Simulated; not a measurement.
# How long does CCSD(T) take for CH3MgN?

CH3MgN has 6 atoms, and is taken here as neutral and with spin multiplicity 1. A run at the CCSD(T)/def2-TZVPP level (136 basis functions) took 14 s, on 2 threads of an Arm Neoverse V2. Every run below took under a minute.

Neighbour distances: C–N 1.26 Å, N–H 1.02 Å, C–H 1.09 Å. No bond of normal length joins CH3N and Mg, which come within 2.71 Å. Single points, run with an electronic-structure code. Each run used 2 threads of an Arm Neoverse V2.

| Method | Basis | Energy (hartree) | Correlation energy (hartree) | HOMO–LUMO gap (eV) | Dipole (D) | Wall time | Notes |
| --- | --- | --- | --- | --- | --- | --- | --- |
| PBE0 | def2-TZVPD (136 functions) | −294.51532 | – | 3.03 | 4.77 | 1.8 s | also forces |
| CCSD(T) | def2-TZVPP (136 functions) | −294.28706 | −0.61028 | – | – | 14 s | 3 frozen orbitals |

No cost ratio is given, since the runs differ in settings.

The CCSD(T)/def2-TZVPP run was launched with `dft run input.yaml --threads 2 --pin off --max-ram 4350MiB --events-out events.jsonl --progress --plain --runs-dir runs`.

Each time is the wall time of a single run on a shared host, where other jobs can slow it. The program was a development build of December 2026, and later builds may differ in speed. Unless noted, its times include a search for a lower state from other starts. The results hold for the settings shown, and need not be converged.
